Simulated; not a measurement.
# What HF and r²SCAN cost for C4H5N3Si

C4H5N3Si (SMILES N#Cc1[nH]ncc1[SiH3]) has 13 atoms, and is taken here as neutral and with spin multiplicity 1. A run at the r²SCAN-D4/def2-SVP level (141 basis functions) needed 1.7 s, on 2 threads of an Intel Xeon 6975P-C (Granite Rapids). Every run below took under ten seconds.

Neighbour distances include: Si–C 1.87 Å, N–N 1.32 Å, C–N 1.15 to 1.36 Å, C–C 1.39 to 1.41 Å. Single points, run with an electronic-structure code. Each run used 2 threads of an Intel Xeon 6975P-C (Granite Rapids).
- r²SCAN-D4 (def2-SVP, 141 functions; no search from other starts): 1.7 s; energy −608.60784 hartree, HOMO–LUMO gap 4.72 eV
- HF (STO-3G, 49 functions): 0.24 s; energy −599.30978 hartree

No cost ratio is given, since the runs differ in settings.

The r²SCAN-D4/def2-SVP run was launched with `dft run input.yaml --threads 2 --pin off --max-ram 5220MiB --events-out events.jsonl --progress --plain --runs-dir runs`.

Each time is the wall time of a single run on a host shared with other jobs, which makes it rough. The times of the program are those of a development build of December 2026. Unless noted, its times include a search for a lower state from other starts. Results belong to these settings; their convergence is not shown here.
